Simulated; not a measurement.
Timings for Si16C14: PBE, HSE06 and more

The system is a supercell of composition Si16C14 with a charge of +1 per cell. A run at the HSE06 level (30 atoms, 1×1×1 shifted k mesh) needed 30 s, on 8 threads of an Arm Neoverse V1, building on an earlier run. Every run below took under a minute.

Cell: 30 atoms, edges of 6.188, 6.188 and 10.129 Å, angles of 90°, 90° and 120°, 11.20 Å³ per atom. Single points with forces, computed with an electronic-structure code. Settings: a 1×1×1 shifted k mesh; spin-polarised; total moment held. Hardware for each run: 8 threads of an Arm Neoverse V1.

Method  Basis                         Gap (eV)  Largest force (eV/Å)  Net moment (μB)  Wall time  Notes
PBE     PAW (an earlier set), 550 eV  0.56      0.029                 1.00             4.4 s
r²SCAN  PAW (an earlier set), 500 eV  0.74      0.265                 1.00             7.8 s
HSE06   PAW (an earlier set), 420 eV  –         0.259                 –                30 s       started from an earlier run; also populations, field gradients and analysis of states

No ratio to PBE is drawn for r²SCAN or HSE06, since the runs differ in settings. At one k point in this cell, the results of HSE06 may be off.

The HSE06 run was launched with:
    dft run input.yaml --threads 8 --pin off --max-ram 19783MiB --backend cpu --events-out ev --progress --plain --runs-dir out

Times are wall-clock times, each measured once on a host shared with other jobs, which makes it rough. The program was a development build of December 2026, and later builds may differ in speed. With spin, its times can include a search for a lower state. Gaps lie between the cell's highest filled and lowest empty level on the k mesh. The 1×1×1 mesh is coarse, and a denser one would cost more. Results belong to these settings; their convergence is not shown here.
